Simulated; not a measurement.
# What PBEsol and HSE06 cost for MgGa32N32

The system is a supercell of composition MgGa32N32 with a charge of +1 per cell. A run at the HSE06 level (65 atoms, 1×1×1 shifted k mesh) finished in 55 s, on one NVIDIA GB300 GPU and 8 threads of an Arm Neoverse V2. Every run below took under a minute.

Cell: 65 atoms, edges of 8.996 Å, angles of 90°, 11.20 Å³ per atom. Single point with forces, populations and analysis of states, computed with an electronic-structure code. Settings: plane waves to 420 eV with PAW; a 1×1×1 shifted k mesh; spin-polarised; symmetry off. HSE06 took 55 s on one NVIDIA GB300 GPU and 8 threads of an Arm Neoverse V2. Result: gap 0.38 eV, largest force 0.134 eV/Å, net moment 1.00 μB.

At one k point in this cell, the results of HSE06 may be off.

Starting cell: 65 atoms, edges of 8.996 Å, angles of 90°, 11.20 Å³ per atom. Its atoms' positions may differ from those above. Relaxation of the atoms, computed with an electronic-structure code. Further output: populations. Settings: plane waves to 420 eV with PAW; a 1×1×1 shifted k mesh; spin-polarised; symmetry off. PBEsol took 7.4 s on one NVIDIA GB300 GPU and 8 threads of an Arm Neoverse V2. Result: gap 0.05 eV, net moment 0.83 μB.

The HSE06 run was launched with `dft run in.yaml --threads 8 --pin off --max-ram 118750MiB --runs-dir r --events-out ev --progress --plain --backend cuda --devices 0,`.

Times are wall-clock times, each measured once on a shared host, where other jobs can slow it. Other jobs may have used the GPU too. The program was a development build of December 2026, and later builds may differ in speed. With spin, its times can include a search for a lower state. Gaps lie between the cell's highest filled and lowest empty level on the k mesh. The 1×1×1 mesh is coarse, and a denser one would cost more. The results hold for the settings shown, and need not be converged.
